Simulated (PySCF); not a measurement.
HgSF: results and run times by method

HgSF has 3 atoms, and is taken here with a charge of −1 and with spin multiplicity 1. A run at the M06-L level (64 basis functions) needed 2.6 s in PySCF, on 2 threads of an Arm Neoverse V2, building on an earlier run. Every run below took under ten seconds.

Neighbour distances: Hg–S 2.24 Å, Hg–F 2.02 Å. Single points with forces, computed with PySCF 2.14.0. Settings: Hg def2-SVP with ECP60, S def2-SVP, F def2-SVP (64 functions); density fitting; started from an earlier run. Each one ran with 2 threads of an Arm Neoverse V2.

Method  Energy (hartree)  HOMO–LUMO gap (eV)  Wall time
revPBE  −651.35542        2.90                2.4 s
M06-L   −651.46698        3.22                2.6 s

No cost ratio is given, because of a start from an earlier run. The highest filled level lies above zero in at least one run, where the extra charge is then held only by the finite basis.

The M06-L run was launched with:
    OMP_NUM_THREADS=2 python run.py

Times are wall-clock times, each measured once on a shared host, where other jobs can slow it. Results belong to these settings; their convergence is not shown here.
